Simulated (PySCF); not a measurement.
# The cost of calculations on C3H8B2O2

C3H8B2O2 has 15 atoms, and is taken here as neutral and with spin multiplicity 1. An NMR calculation at the PBE0/pcSseg-1 level (159 basis functions) took 17 s in PySCF, on 1 thread of an Arm Neoverse V2. Every run below took under a minute.

Neighbour distances include: C–O 1.38 to 1.45 Å, B–O 1.35 to 1.65 Å, C–C 1.54 Å, B–C 1.56 to 1.59 Å. NMR calculation, run with PySCF 2.14.0 (with in-house routines). Settings: pcSseg-1 (159 functions); density fitting. PBE0 took 17 s on 1 thread of an Arm Neoverse V2. Result: mean C shielding 125.4 ppm, mean H shielding 28.21 ppm, HOMO–LUMO gap 6.47 eV.

Another geometry was used too. Neighbour distances include: C–O 1.38 to 1.47 Å, B–O 1.37 to 1.76 Å, C–C 1.54 Å, B–C 1.55 to 1.57 Å. Single point, computed with PySCF 2.14.0 (with in-house routines). Settings: 6-311G** (174 functions); density fitting; continuum solvent, benzene. HF took 3.6 s on 1 thread of an Arm Neoverse V2. Result: energy −317.42828 hartree, HOMO–LUMO gap 14.08 eV, dipole 2.05 D.

Each time is the wall time of a single run on a shared host, where other jobs can slow it. Results belong to these settings; their convergence is not shown here.
